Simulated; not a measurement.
# Timings for Mo18Se35: PBE, HSE06 and more

The system is a supercell of composition Mo18Se35. A run at the HSE06 level (53 atoms, 1×1×1 shifted k mesh) finished in 34 s, on one NVIDIA H100 GPU and 2 threads of an AMD EPYC 7R13 (Zen 3), building on an earlier run.

Cell: 53 atoms, edges of 9.744, 9.744 and 12.743 Å, angles of 90°, 90° and 120°, 19.77 Å³ per atom. Single points with forces, computed with an electronic-structure code. Settings: a 1×1×1 shifted k mesh; no spin polarisation. Hardware for each run: one NVIDIA H100 GPU and 2 threads of an AMD EPYC 7R13 (Zen 3).

| Method | Basis | Gap (eV) | Largest force (eV/Å) | Wall time | Notes |
| --- | --- | --- | --- | --- | --- |
| LDA | PAW (an earlier set), 420 eV | 1.06 | 0.481 | 4.0 s |  |
| PBE | PAW (an earlier set), 550 eV | 1.09 | 0.021 | 5.9 s |  |
| r²SCAN | PAW (an earlier set), 500 eV | 1.21 | 0.311 | 4.8 s |  |
| HSE06 | PAW (an earlier set), 420 eV | – | 0.630 | 34 s | started from an earlier run; also populations and analysis of states |

No ratio to PBE is drawn for r²SCAN or HSE06, since the runs differ in settings. At one k point in this cell, the results of HSE06 may be off.

Each time is the wall time of a single run on a host shared with other jobs, which makes it rough. Other jobs may have used the GPU too. The program was a development build of December 2026, and later builds may differ in speed. Gaps lie between the cell's highest filled and lowest empty level on the k mesh. The 1×1×1 mesh is coarse, and a denser one would cost more. The results hold for the settings shown, and need not be converged.
